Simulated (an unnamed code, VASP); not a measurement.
# CaPbF6: results and run times by method

The system is a crystal of composition CaPbF6. A relaxation of cell and atoms at the r²SCAN+rVV10 level (8 atoms, 8×4×4 k mesh) finished in 2.5 min in the unnamed code, on 4 threads of an Arm Neoverse V2.

Starting cell: 8 atoms, space group Amm2, edges of 3.369, 6.248 and 6.248 Å, angles of 66.9°, 90° and 90°, 15.12 Å³ per atom. Relaxation of cell and atoms, computed with the unnamed code. Settings: plane waves to 500 eV with PAW; an 8×4×4 k mesh; no spin polarisation. r²SCAN+rVV10 took 2.5 min on 4 threads of an Arm Neoverse V2. Result: relaxed volume 13.19 Å³/atom, gap 1.08 eV.

The cell is the same as at the start above. Single point with forces and stress, computed with VASP 6.6.1. Settings: plane waves to 600 eV with PAW (Ca_sv, F, Pb_d); a 4×4×4 k mesh; no spin polarisation; PBEsol. Result: gap 0.81 eV, pressure 0.2 GPa, largest force 0.084 eV/Å.

The r²SCAN+rVV10 run was launched with `dft run input.yaml --threads 4 --pin off --max-ram 4608MiB --backend cpu --events-out ev --progress --plain --runs-dir out`.

Each time is the wall time of a single run on a shared host, where other jobs can slow it. The times of the unnamed code are those of a development build of December 2026. Gaps are read on the k mesh, which can miss the band edges. Results belong to these settings; their convergence is not shown here.
